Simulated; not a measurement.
What r²SCAN and CCSD(T) cost for C4H9GeNSi

C4H9GeNSi (SMILES [SiH3]n1cc[c]([GeH3])c1) has 16 atoms, and is taken here as neutral and with spin multiplicity 1. A run at the CCSD(T)/def2-SVP level (165 basis functions) needed 2.8 min, on 2 threads of an Intel Xeon at 2.5 GHz (Skylake/Cascade Lake). Every run below took under five minutes.

Neighbour distances include: Ge–C 1.93 Å, Si–N 1.77 Å, C–N 1.38 Å, C–C 1.37 to 1.43 Å. Single points, run with an electronic-structure code. Each one ran with 2 threads of an Intel Xeon at 2.5 GHz (Skylake/Cascade Lake).

Method   Basis                       Energy (hartree)  Correlation energy (hartree)  Wall time  Notes
MP2      def2-TZVPP (371 functions)  −2576.77526       −1.23089                      60 s       19 frozen orbitals
CCSD(T)  def2-SVP (165 functions)    −2576.06665       −1.12043                      2.8 min    19 frozen orbitals

No cost ratio is given, since the runs differ in settings.

Another geometry was used too. Neighbour distances include: Ge–C 1.93 Å, Si–N 1.75 Å, C–N 1.37 Å, C–C 1.36 to 1.42 Å. Single point, computed with an electronic-structure code. Settings: def2-SVP (165 functions); no search from other starts. r²SCAN-D4 took 7.8 s on 2 threads of an Intel Xeon at 2.5 GHz (Skylake/Cascade Lake). Result: energy −2578.41641 hartree, HOMO–LUMO gap 5.28 eV.

The CCSD(T)/def2-SVP run was launched with:
    dft run input.yaml --threads 2 --pin off --max-ram 5220MiB --events-out events.jsonl --progress --plain --runs-dir runs

Times are wall-clock times, each measured once on a host shared with other jobs, which makes it rough. The times of the program are those of a development build of December 2026. Unless noted, its times include a search for a lower state from other starts. The results hold for the settings shown, and need not be converged.
